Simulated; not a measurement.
C3H10O4Sn at 8 levels of theory: results, times and hardware

C3H10O4Sn has 18 atoms, and is taken here with a charge of +1 and with spin multiplicity 2. A run at the CCSD(T)/def2-TZVPP level (407 basis functions) took 4.3 min, on one NVIDIA H100 GPU and 4 threads of an AMD EPYC 7R13 (Zen 3).

Neighbour distances: Sn–O 1.94 to 1.95 Å, C–O 1.41 Å, O–H 0.96 Å, C–H 1.09 to 1.10 Å. Single points, computed with an electronic-structure code. Settings: unrestricted; core potential. Hardware for each run: one NVIDIA H100 GPU and 4 threads of an AMD EPYC 7R13 (Zen 3).

Method     Basis                       Energy (hartree)  Correlation energy (hartree)  Wall time  Notes
PBE-D4     def2-TZVPP (407 functions)  −634.93711        –                             13 s
r²SCAN-D4  def2-TZVPP (407 functions)  −635.26700        –                             21 s
B3LYP-D4   def2-TZVPP (407 functions)  −635.48802        –                             11 s
PBE0-D4    def2-TZVPP (407 functions)  −634.92973        –                             10 s
ωB97M-V    def2-TZVPP (407 functions)  −635.16134        –                             12 s
B2PLYP     def2-TZVPP (407 functions)  −634.85327        –                             16 s       11 frozen orbitals
MP2        def2-QZVPP (781 functions)  −634.18775        −2.06422                      33 s       11 frozen orbitals
CCSD(T)    def2-TZVPP (407 functions)  −633.95691        −1.85761                      4.3 min    11 frozen orbitals

No ratio to PBE-D4/def2-TZVPP is drawn for the higher levels, because of different settings or searches for a lower state.

The CCSD(T)/def2-TZVPP run was launched with:
    dft run in.yaml --threads 4 --pin off --events-out ev --progress --plain --max-ram 41984MiB --backend cuda --devices 0, --max-vram 37GiB

Each time is the wall time of a single run on a shared host, where other jobs can slow it. Other jobs may have used the GPU too. The times of the program are those of a development build of December 2026. Unless noted, its times include a search for a lower state from other starts. The results hold for the settings shown, and need not be converged.
